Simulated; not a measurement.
GeSiH3SCl2 at 8 levels of theory: results, times and hardware

GeSiH3SCl2 (SMILES Cl[SiH][S][GeH2][Cl]) has 8 atoms, and is taken here as neutral and with spin multiplicity 2. A run at the CCSD(T)/def2-TZVPP level (258 basis functions) took 18 s, on one NVIDIA H100 GPU and 2 threads of an AMD EPYC 7R13 (Zen 3). Every run below took under five minutes.

Neighbour distances include: Ge–Cl 2.15 Å, Ge–S 2.22 Å, Si–Cl 2.06 Å, Si–S 2.13 Å. Single points, run with an electronic-structure code. Settings: unrestricted.

Method     Basis                       Energy (hartree)  Correlation energy (hartree)  Dipole (D)  Wall time  Hardware                                            Notes
PBE-D4     def2-TZVPP (258 functions)  −3686.04294       –                             1.25        10 s       2 threads, AMD EPYC 7R13 (Zen 3)                    also forces
r²SCAN-D4  def2-TZVPP (258 functions)  −3686.92983       –                             1.24        20 s       2 threads, AMD EPYC 7R13 (Zen 3)                    also forces
B3LYP-D4   def2-TZVPP (258 functions)  −3687.17268       –                             1.24        25 s       2 threads, AMD EPYC 7R13 (Zen 3)                    also forces
PBE0-D4    def2-TZVPP (258 functions)  −3686.23170       –                             –           24 s       2 threads, AMD EPYC 7R13 (Zen 3)
ωB97M-V    def2-TZVPP (258 functions)  −3686.83614       –                             1.20        46 s       2 threads, AMD EPYC 7R13 (Zen 3)                    also forces
B2PLYP     def2-TZVPP (258 functions)  −3686.16496       –                             –           21 s       2 threads, AMD EPYC 7R13 (Zen 3)                    29 frozen orbitals
MP2        def2-QZVPP (459 functions)  −3684.05885       −1.23003                      –           9.0 s      1 × NVIDIA H100 + 2 threads, AMD EPYC 7R13 (Zen 3)  29 frozen orbitals
CCSD(T)    def2-TZVPP (258 functions)  −3683.74624       −1.00484                      –           18 s       1 × NVIDIA H100 + 2 threads, AMD EPYC 7R13 (Zen 3)  29 frozen orbitals

No ratio to PBE-D4/def2-TZVPP is drawn for the higher levels, because of different hardware or settings or searches for a lower state.

Neighbour distances at the start include: Ge–Cl 2.10 Å, Ge–S 2.22 Å, Si–Cl 2.02 Å, Si–S 2.17 Å. Geometry optimisation, computed with an electronic-structure code. Settings: def2-TZVP (214 functions); unrestricted. PBE0-D4 took 65 s on one NVIDIA H100 GPU and 2 threads of an AMD EPYC 7R13 (Zen 3). Result: energy −3686.23060 hartree, dipole 2.17 D.

The CCSD(T)/def2-TZVPP run was launched with:
    dft run in.yaml --threads 2 --pin off --events-out ev --progress --plain --max-ram 22528MiB --backend cuda --devices 0, --max-vram 18GiB

Each time is the wall time of a single run on a host shared with other jobs, which makes it rough. Other jobs may have used the GPU too. The times of the program are those of a development build of December 2026. Unless noted, its times include a search for a lower state from other starts. The results hold for the settings shown, and need not be converged.
